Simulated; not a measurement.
# The cost of calculations on Ca5GeN2

The system is a crystal of composition Ca5GeN2. A run at the r²SCAN level (8 atoms, 8×8×6 k mesh) needed 41 s, on 1 thread of an Intel Xeon 6975P-C (Granite Rapids).

Cell: 8 atoms, space group Cmmm, edges of 7.733, 7.733 and 4.883 Å, angles of 90°, 90° and 143°, 21.98 Å³ per atom. Single points with forces and stress, run with an electronic-structure code. Settings: an 8×8×6 k mesh; no spin polarisation. Each one ran with 1 thread of an Intel Xeon 6975P-C (Granite Rapids).
- PBE (plane waves to 420 eV with PAW; also bands on a path, DOS, Bader charges, populations and fields on a grid): 1.8 min; no gap, pressure 0.0 GPa, largest force 0.004 eV/Å
- r²SCAN (plane waves to 500 eV with PAW): 41 s; no gap, pressure −0.9 GPa, largest force 0.141 eV/Å

No ratio is drawn from the two times, since the runs differ in settings.

The r²SCAN run was launched with `dft run input.yaml --threads 1 --pin off --max-ram 2560MiB --backend cpu --events-out ev --progress --plain --runs-dir out`.

Each time is the wall time of a single run on a shared host, where other jobs can slow it. The program was a development build of December 2026, and later builds may differ in speed. Results belong to these settings; their convergence is not shown here.
